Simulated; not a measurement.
```yaml
crystal:
  lattice:
    - [2.99518, 0.00000, 0.00000]
    - [-1.49759, 2.59390, 0.00000]
    - [0.00000, 0.00000, 3.19929]
  atoms:
    - { symbol: Nb, position: [0.00000, 0.00000, 0.00000] }
    - { symbol: B, position: [0.33333, 0.66667, 0.50000] }
    - { symbol: B, position: [0.66667, 0.33333, 0.50000] }
```

Space group P6/mmm; changed on purpose from its base cell (strain -0.025 along x and y, -0.025 along z, atoms carried along); computed pressure about 28 GPa in this cell; computed without spin polarisation.

Level of theory: DFT LDA, scalar-relativistic, plane waves, PAW.

[The picture that belongs here is missing.]

NbB2. Valence charge density (pseudo) and electron localisation function along straight lines between neighbouring atoms. Thin, pale parts lie inside the atomic spheres. The structure is drawn too.

Core electrons are frozen (PAW), so the fields are smoothed inside the atomic spheres.

### What can be read from the curves?

B–B (1.73 Å): ρ at the midpoint is about 0.84 e/Å³, a local maximum along the line; the ELF peaks at about 0.85 between the atoms.
Nb–Nb (3.00 Å): the density is about 0.27 e/Å³ at the midpoint; the ELF is about 0.25 at the midpoint; no localised pair shows between them.
Nb–B (2.36 Å): ρ is about 0.45 e/Å³ halfway; the ELF peaks at about 0.60 in the valence shell of B, 0.8 Å from its nucleus, and is about 0.20 at the midpoint (no shared electron pair shows on this line).

Cost: the LDA single point behind this (3 atoms in its input) needed 4.4 s (wall time) on one thread (processor not recorded). The program was a development build.
